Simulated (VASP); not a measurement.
What RPBE and r²SCAN cost for SmSb

The system is a crystal of composition SmSb. A relaxation of cell and atoms at the r²SCAN-D4 level (2 atoms, 7×7×7 k mesh) took 49 min in VASP, with 1 MPI rank on an AMD EPYC 7R13 (Zen 3).

Starting cell: 2 atoms, space group Fm-3m, edges of 4.432 Å, angles of 60°, 30.78 Å³ per atom. Relaxations of cell and atoms, run with VASP 6.6.1. Further output: populations. Settings: a 7×7×7 k mesh; spin-polarised.

Method     Basis                 Relaxed volume (Å³/atom)  Gap (eV)  Net moment (μB)  Wall time  Hardware
RPBE       PAW (Sb, Sm), 600 eV  34.69                     none      5.39             5.2 min    1 MPI rank, Intel Xeon Platinum 8488C (Sapphire Rapids)
revPBE     PAW (Sb, Sm), 600 eV  34.33                     none      5.39             8.7 min    1 MPI rank, Intel Xeon Platinum 8488C (Sapphire Rapids)
r²SCAN-D4  PAW (Sb, Sm), 800 eV  33.03                     none      5.34             49 min     1 MPI rank, AMD EPYC 7R13 (Zen 3)

No ratio to RPBE is drawn for r²SCAN-D4, since the runs differ in hardware and settings. The time of r²SCAN-D4 includes a first relaxation with PBE, which took 23 min. A busy host probably lengthened the runs of revPBE and r²SCAN-D4.

Each step of the r²SCAN-D4 run was launched with:
    mpirun -np 1 vasp_std > vasp.out

Each time is the wall time of a single run on a shared host, where other jobs can slow it. Some runs may not have reached the lowest state. Results belong to these settings; their convergence is not shown here.
